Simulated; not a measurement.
The cost of calculations on LiAlO2

The system is a crystal of composition LiAlO2. A run at the HSE06 level (4 atoms, 6×6×2 k mesh) finished in 12 s, on 4 threads of an Arm Neoverse N1. Every run below took under a minute.

Cell: 4 atoms, space group P3m1, edges of 3.042, 3.042 and 4.923 Å, angles of 90°, 90° and 120°, 9.87 Å³ per atom. Single points with forces and stress, run with an electronic-structure code. Settings: plane waves to 420 eV with PAW; no spin polarisation. Hardware for each run: 4 threads of an Arm Neoverse N1.

Method  k mesh  Gap (eV)  Pressure (GPa)  Largest force (eV/Å)  Wall time  Notes
PBEsol  6×6×4   2.11      1.3             0.245                 1.5 s      also fields on a grid
HSE06   6×6×2   3.82      −0.2            0.117                 12 s

No ratio is drawn from the two times, since the runs differ in settings.

The HSE06 run was launched with:
    dft run input.yaml --threads 4 --pin off --max-ram 3686MiB --backend cpu --events-out ev --progress --plain --runs-dir out

Times are wall-clock times, each measured once on a shared host, where other jobs can slow it. The times of the program are those of a development build of December 2026. Gaps are read on the k mesh, which can miss the band edges. The results hold for the settings shown, and need not be converged.
